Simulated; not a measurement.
# What HF and r²SCAN cost for SnSi2O

SnSi2O (SMILES O=[Si]=[Sn]=[Si]) has 4 atoms, and is taken here as neutral and with spin multiplicity 1. A run at the r²SCAN-D4/def2-SVP level (76 basis functions) finished in 2.6 s, on 1 thread of an Arm Neoverse V2. Every run below took under ten seconds.

Neighbour distances: Sn–Si 2.43 to 2.49 Å, Si–O 1.51 Å. Single points, computed with an electronic-structure code. Hardware for each run: 1 thread of an Arm Neoverse V2.

| Method | Basis | Energy (hartree) | HOMO–LUMO gap (eV) | Wall time | Notes |
| --- | --- | --- | --- | --- | --- |
| r²SCAN-D4 | def2-SVP (76 functions) | −868.19777 | 1.29 | 2.6 s | no search from other starts; core potential |
| HF | STO-3G (50 functions) | −6608.13377 | – | 1.3 s |  |

No ratio is drawn from the two times, since the runs differ in settings.

The r²SCAN-D4/def2-SVP run was launched with `dft run input.yaml --threads 1 --pin off --max-ram 2610MiB --events-out events.jsonl --progress --plain --runs-dir runs`.

Times are wall-clock times, each measured once on a host shared with other jobs, which makes it rough. The program was a development build of December 2026, and later builds may differ in speed. Unless noted, its times include a search for a lower state from other starts. The results hold for the settings shown, and need not be converged.
